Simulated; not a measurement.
# Timings for AgSe2: PBE, CCSD(T) and more

AgSe2 has 3 atoms, and is taken here as neutral and with spin multiplicity 2. A run at the CCSD(T)/def2-SVP level (95 basis functions) took 12 s, on 4 threads of an Arm Neoverse V2, building on an earlier run. Every run below took under a minute.

Neighbour distances: Ag–Se 2.49 Å, Se–Se 2.26 Å. Single points, computed with an electronic-structure code. Settings: unrestricted; no search from other starts; core potential; started from an earlier run. Each one ran with 4 threads of an Arm Neoverse V2.

| Method | Basis | Energy (hartree) | Correlation energy (hartree) | Wall time | Notes |
| --- | --- | --- | --- | --- | --- |
| PBE-D4 | def2-TZVP (136 functions) | −4949.43791 | – | 2.5 s |  |
| B97M-V | def2-TZVP (136 functions) | −4949.24186 | – | 11 s |  |
| r²SCAN-D4 | def2-TZVP (136 functions) | −4950.16049 | – | 6.0 s |  |
| CAM-B3LYP-D4 | def2-TZVP (136 functions) | −4950.34080 | – | 6.0 s |  |
| LC-ωPBE | def2-TZVP (136 functions) | −4949.47401 | – | 7.0 s |  |
| ωB97M-V | def2-TZVP (136 functions) | −4949.79123 | – | 18 s |  |
| B2PLYP | def2-TZVP (136 functions) | −4949.22782 | – | 6.5 s | 18 frozen orbitals |
| MP2 | def2-TZVP (136 functions) | −4946.82864 | −0.98188 | 3.1 s | 18 frozen orbitals |
| RPA@PBE | def2-TZVP (136 functions) | −4947.16864 | −1.40023 | 4.3 s | 18 frozen orbitals |
| CCSD(T) | def2-SVP (95 functions) | −4946.00619 | −0.79070 | 12 s | 18 frozen orbitals |

No ratio to PBE-D4/def2-TZVP is drawn for the higher levels, because of different settings or a start from an earlier run.

The CCSD(T)/def2-SVP run was launched with `dft run in.yaml --threads 4 --pin off --events-out ev --progress --plain --max-ram 3916MiB`.

Times are wall-clock times, each measured once on a shared host, where other jobs can slow it. The times of the program are those of a development build of December 2026. The results hold for the settings shown, and need not be converged.
